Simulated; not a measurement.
# Zn2Ga16As16Se2 at 2 levels of theory: results, times and hardware

The system is an interface cell of composition Zn2Ga16As16Se2. A run at the HSE06 level (36 atoms, 4×3×1 k mesh) finished in 48 s, on one NVIDIA GB200 GPU and 8 threads of an Arm Neoverse V2. Every run below took under a minute.

Cell: 36 atoms, edges of 4.002, 5.660 and 35.992 Å, angles of 90°. Single points with forces, populations and analysis of states, computed with an electronic-structure code. Settings: a 4×3×1 k mesh; no spin polarisation. Each one ran with one NVIDIA GB200 GPU and 8 threads of an Arm Neoverse V2.

| Method | Basis | Gap (eV) | Largest force (eV/Å) | Wall time |
| --- | --- | --- | --- | --- |
| r²SCAN | PAW, 500 eV | 1.02 | 0.076 | 4.1 s |
| HSE06 | PAW, 420 eV | 1.43 | 0.156 | 48 s |

No ratio is drawn from the two times, since the runs differ in settings.

The HSE06 run was launched with `dft run in.yaml --threads 8 --pin off --max-ram 118750MiB --runs-dir r --events-out ev --progress --plain --backend cuda --devices 0, --max-vram 170GiB`.

Each time is the wall time of a single run on a shared host, where other jobs can slow it. Other jobs may have used the GPU too. The times of the program are those of a development build of December 2026. Gaps lie between the cell's highest filled and lowest empty level on the k mesh. Results belong to these settings; their convergence is not shown here.
